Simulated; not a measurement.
# AlBSiF2 at 2 levels of theory: results, times and hardware

AlBSiF2 (SMILES F[B][Si][Al][F]) has 5 atoms, and is taken here as neutral and with spin multiplicity 3, which need not be its ground state. A run at the r²SCAN-D4/def2-SVP level (78 basis functions) took 11 s, on 1 thread of an AMD EPYC (Zen 3). Every run below took under a minute.

Neighbour distances: Al–Si 2.41 Å, Al–F 1.68 Å, B–Si 1.85 Å, B–F 1.32 Å. Single points, run with an electronic-structure code. Settings: unrestricted. Each run used 1 thread of an AMD EPYC (Zen 3).
- r²SCAN-D4 (def2-SVP, 78 functions; no search from other starts): 11 s; energy −755.96081 hartree
- HF (STO-3G, 33 functions): 5.1 s; energy −744.97876 hartree

No ratio is drawn from the two times, since the runs differ in settings. ⟨S²⟩ of the unrestricted determinant reaches 2.28, against 2.00 for a pure spin state. A busy host probably lengthened the run of HF/STO-3G.

The r²SCAN-D4/def2-SVP run was launched with `dft run input.yaml --threads 1 --pin off --max-ram 2610MiB --events-out events.jsonl --progress --plain --runs-dir runs`.

Each time is the wall time of a single run on a shared host, where other jobs can slow it. The times of the program are those of a development build of December 2026. Unless noted, its times include a search for a lower state from other starts. The results hold for the settings shown, and need not be converged.
